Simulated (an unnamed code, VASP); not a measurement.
How long does r²SCAN take for LiNi?

The system is a crystal of composition LiNi. A relaxation of cell and atoms at the r²SCAN level (2 atoms, 16×16×16 k mesh) finished in 36 s in the unnamed code, on 1 thread of an Arm Neoverse V2.

Starting cell: 2 atoms, space group Pm-3m, edges of 2.797 Å, angles of 90°, 10.95 Å³ per atom. Relaxation of cell and atoms, computed with the unnamed code. Settings: plane waves to 500 eV with PAW; a 16×16×16 k mesh; no spin polarisation. r²SCAN took 36 s on 1 thread of an Arm Neoverse V2. Result: relaxed volume 10.77 Å³/atom, no gap.

Another cell: 2 atoms, space group Pm-3m, edges of 2.820 Å, angles of 90°, 11.21 Å³ per atom. Single point, computed with VASP 6.6.1. Settings: plane waves to 520 eV with PAW (Li_sv, Ni); a 14×14×14 k mesh; no spin polarisation; PBE. Result: no gap.

The r²SCAN run was launched with:
    dft run input.yaml --threads 1 --pin off --max-ram 2560MiB --backend cpu --events-out ev --progress --plain --runs-dir out

Times are wall-clock times, each measured once on a shared host, where other jobs can slow it. The times of the unnamed code are those of a development build of December 2026. Results belong to these settings; their convergence is not shown here.
